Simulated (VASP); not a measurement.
A run of VASP 6.6.1 is set up as follows.

The input INCAR:

```
SYSTEM = MgO
ALGO = Normal
EDIFF = 1E-8
ENCUT = 600
GGA = PS
IBRION = 6
ISIF = 3
ISMEAR = -1
LASPH = .True.
LCHARG = .True.
LREAL = .False.
LWAVE = .False.
NBANDS = 11
NELM = 60
NFREE = 2
NSW = 1
POTIM = 0.015
PREC = Accurate
SIGMA = 0.05
```

Contents of KPOINTS:

```
k-points
0
Gamma
  8 8 8
  0 0 0
```

POSCAR

```
MgO
1.0
    0.0000000000      2.0970013927      2.0970013927
    2.0970013927      0.0000000000      2.0970013927
    2.0970013927      2.0970013927      0.0000000000
Mg O
1 1
Direct
    0.0000000000      0.0000000000      0.0000000000
    0.5000000000      0.5000000000      0.5000000000
```

Potentials or basis: VASP PAW PBE potentials, release 64 (Mg, O).

Command:

```bash
$ cat potpaw_PBE.64/Mg/POTCAR potpaw_PBE.64/O/POTCAR > POTCAR
$ mpirun -np 1 vasp_std > vasp.out
```

**Question.** What does it give for the elastic constants C11, C12, C44?

**Answer.** 315, 94, 148 GPa.

**Question.** Predict the Voigt bulk modulus.

**Answer.** 167 GPa.

**Question.** Predict the highest phonon frequency at Γ, LO-TO splitting left out.

**Answer.** 404 cm⁻¹.

Elastic tensor in Voigt notation (GPa, in the Cartesian axes of the cell as first typed):
```
315  94  94   0   0   0
 94 315  94   0   0   0
 94  94 315   0   0   0
  0   0   0 148   0   0
  0   0   0   0 148   0
  0   0   0   0   0 148
```

On the elastic constants: the cell is under a pressure of 1.6 GPa, the mean of the first three numbers on OUTCAR's first "in kB" line. With IBRION = 6, VASP's tables follow a convention in which the nine constants of the upper-left block (C11, C12, …, C33) lack the cell's pressure, while stability, moduli and sound speeds follow from the slopes of stress against strain, which include it. So 1.6 GPa was added to those nine, and the others, such as C44, are unchanged. That makes C11 315 GPa in place of 314, and the Voigt bulk modulus 167 GPa in place of 166.

Caveat: the cell is under stress, which shifts elastic constants; the PAW data sets were made with another functional, which shifts forces and pressure a little.

Timing: the PBEsol elastic-constant run behind this (2 atoms in its input) needed 75 s on one MPI rank of Intel Xeon Platinum 8559C (Emerald Rapids). The host was shared with other jobs.
